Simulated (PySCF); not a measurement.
# C8H7Br: results and run times by method

C8H7Br (SMILES Brc1cccc2c1CC2) has 16 atoms, and is taken here as neutral and with spin multiplicity 1. An NMR calculation at the PBE0/pcSseg-1 level (212 basis functions) finished in 34 s in PySCF, on 1 thread of an Arm Neoverse V2. Every run below took under a minute.

Neighbour distances: C–Br 1.91 Å, C–C 1.37 to 1.56 Å, C–H 1.08 to 1.09 Å. NMR calculation, run with PySCF 2.14.0 (with in-house routines). Settings: pcSseg-1 (212 functions); density fitting. PBE0 took 34 s on 1 thread of an Arm Neoverse V2. Result: mean C shielding 74.5 ppm, mean H shielding 26.67 ppm, HOMO–LUMO gap 6.49 eV.

Neighbour distances: C–Br 1.91 Å, C–C 1.37 to 1.56 Å, C–H 1.08 to 1.09 Å. NMR calculation, computed with PySCF 2.14.0 (with in-house routines). Settings: pcSseg-1 (212 functions); density fitting; continuum solvent, acetonitrile. HCTH407 took 32 s on 1 thread of an Arm Neoverse V2. Result: mean C shielding 74.5 ppm, mean H shielding 26.47 ppm, HOMO–LUMO gap 4.69 eV.

Each time is the wall time of a single run on a host shared with other jobs, which makes it rough. The results hold for the settings shown, and need not be converged.
